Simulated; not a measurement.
# What BLYP and CCSD(T) cost for CH3Cl2NSi

CH3Cl2NSi (SMILES [SiH3]N=C(Cl)Cl) has 8 atoms, and is taken here as neutral and with spin multiplicity 1. A run at the CCSD(T)/def2-TZVPP level (230 basis functions) took 85 s, on 4 threads of an Arm Neoverse V2. Every run below took under five minutes.

Neighbour distances: C–Cl 1.73 to 1.75 Å, Si–N 1.74 Å, C–N 1.23 Å, Si–H 1.48 Å. Single points, run with an electronic-structure code. Each run used 4 threads of an Arm Neoverse V2.

| Method | Basis | Energy (hartree) | Correlation energy (hartree) | HOMO–LUMO gap (eV) | Dipole (D) | Wall time | Notes |
| --- | --- | --- | --- | --- | --- | --- | --- |
| BLYP-D4 | def2-TZVPP (230 functions) | −1304.61162 | – | 4.44 | – | 1.8 s |  |
| revPBE-D4 | def2-TZVPP (230 functions) | −1304.39922 | – | 4.46 | – | 1.7 s |  |
| B97M-V | def2-TZVPP (230 functions) | −1304.30688 | – | 5.14 | – | 7.0 s |  |
| r²SCAN-D4 | def2-TZVPP (230 functions) | −1304.49180 | – | 4.90 | 0.82 | 4.3 s | also forces |
| HSE06-D4 | def2-TZVPP (230 functions) | −1304.07184 | – | 6.00 | – | 3.0 s |  |
| PBE0-D4 | def2-TZVPP (230 functions) | −1304.09895 | – | 6.78 | – | 2.6 s |  |
| ωB97X-V | def2-TZVPP (230 functions) | −1304.41446 | – | 11.38 | – | 6.5 s |  |
| B2PLYP | def2-TZVPP (230 functions) | −1304.17232 | – | – | – | 4.5 s | 17 frozen orbitals |
| MP2 | def2-QZVPP (414 functions) | −1303.03256 | −0.93212 | – | – | 15 s | 17 frozen orbitals |
| RPA@PBE | def2-TZVPP (230 functions) | −1303.40978 | −1.41660 | – | – | 3.7 s | 17 frozen orbitals |
| CCSD(T) | def2-TZVPP (230 functions) | −1303.01196 | −0.95019 | – | – | 85 s | 17 frozen orbitals |

On like hardware and at like settings, B2PLYP/def2-TZVPP took about 2.5 times as long as BLYP-D4/def2-TZVPP, RPA@PBE/def2-TZVPP about 2.1 times and CCSD(T)/def2-TZVPP about 49 times. No ratio to BLYP-D4/def2-TZVPP is drawn for r²SCAN-D4/def2-TZVPP or MP2/def2-QZVPP, since the runs differ in settings.

The CCSD(T)/def2-TZVPP run was launched with `dft run in.yaml --threads 4 --pin off --events-out ev --progress --plain --max-ram 10444MiB`.

Each time is the wall time of a single run on a shared host, where other jobs can slow it. The times of the program are those of a development build of December 2026. Unless noted, its times include a search for a lower state from other starts. The results hold for the settings shown, and need not be converged.
